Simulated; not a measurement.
# ScAlCO at 4 levels of theory: results, times and hardware

The system is a crystal of composition ScAlCO. A run at the HSE06 level (8 atoms, 6×6×2 k mesh) finished in 62 s, on 4 threads of an Intel Xeon 6975P-C (Granite Rapids). Every run below took under five minutes.

Cell: 8 atoms, space group P6_3mc, edges of 3.244, 3.244 and 10.178 Å, angles of 90°, 90° and 120°, 11.60 Å³ per atom. Single points with forces, stress and bands on a path, run with an electronic-structure code. Settings: no spin polarisation. Each run used 4 threads of an Intel Xeon 6975P-C (Granite Rapids).

| Method | Basis | k mesh | Gap (eV) | Pressure (GPa) | Largest force (eV/Å) | Wall time | Notes |
| --- | --- | --- | --- | --- | --- | --- | --- |
| PBE | PAW, 420 eV | 12×12×4 | 1.21 | 2.7 | 0.163 | 4.7 s |  |
| r²SCAN | PAW, 500 eV | 12×12×4 | 1.51 | 0.0 | 0.000 | 8.3 s |  |
| HSE06 | PAW, 420 eV | 6×6×2 | 2.17 | −0.8 | 0.097 | 62 s | also fields on a grid |
| PBE0 | PAW, 420 eV | 6×6×2 | 2.88 | −0.9 | 0.095 | 54 s | also fields on a grid |

No ratio to PBE is drawn for r²SCAN, HSE06 or PBE0, since the runs differ in settings.

Starting cell: 8 atoms, space group P6_3mc, edges of 3.259, 3.259 and 10.238 Å, angles of 90°, 90° and 120°, 11.77 Å³ per atom. Relaxation of cell and atoms, run with an electronic-structure code. Settings: plane waves to 500 eV with PAW; a 12×12×2 k mesh; no spin polarisation. r²SCAN took 30 s on 4 threads of an Intel Xeon 6975P-C (Granite Rapids). Result: relaxed volume 11.60 Å³/atom, gap 1.51 eV.

The HSE06 run was launched with `dft run input.yaml --threads 4 --pin off --max-ram 5529MiB --backend cpu --events-out ev --progress --plain --runs-dir out`.

Each time is the wall time of a single run on a host shared with other jobs, which makes it rough. The program was a development build of December 2026, and later builds may differ in speed. Gaps are read on the k mesh, which can miss the band edges. The results hold for the settings shown, and need not be converged.
